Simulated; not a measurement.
# How long does CCSD(T) take for CH2BClF?

CH2BClF has 6 atoms, and is taken here with a charge of −1 and with spin multiplicity 1. A run at the CCSD(T)/def2-TZVPPD level (199 basis functions) took 56 s, on 2 threads of an Intel Xeon Platinum 8259CL (Cascade Lake). Every run below took under a minute.

Neighbour distances: C–Cl 1.80 Å, B–F 1.38 Å, B–C 1.63 Å, C–H 1.10 Å. Single points, computed with an electronic-structure code. Settings: def2-TZVPPD (199 functions). Each run used 2 threads of an Intel Xeon Platinum 8259CL (Cascade Lake).

| Method | Energy (hartree) | Correlation energy (hartree) | HOMO–LUMO gap (eV) | Wall time | Notes |
| --- | --- | --- | --- | --- | --- |
| PBE-D4 | −623.91776 | – | – | 2.3 s |  |
| r²SCAN-D4 | −624.17275 | – | – | 3.7 s |  |
| B3LYP-D4 | −624.31992 | – | – | 7.0 s |  |
| PBE0-D4 | −623.95847 | – | 2.95 | 4.4 s |  |
| ωB97M-V | −624.21333 | – | – | 10 s |  |
| CCSD(T) | −623.49944 | −0.78587 | – | 56 s | 8 frozen orbitals |

At the same numerical settings on the same kind of machine, r²SCAN-D4 took about 1.6 times as long as PBE-D4, ωB97M-V about 4.4 times and CCSD(T) about 25 times. The highest filled level lies above zero in at least one run, where the extra charge is then held only by the finite basis.

The CCSD(T) run was launched with `dft run in.yaml --threads 2 --pin off --events-out ev --progress --plain --max-ram 4352MiB`.

Times are wall-clock times, each measured once on a shared host, where other jobs can slow it. The program was a development build of December 2026, and later builds may differ in speed. Unless noted, its times include a search for a lower state from other starts. The results hold for the settings shown, and need not be converged.
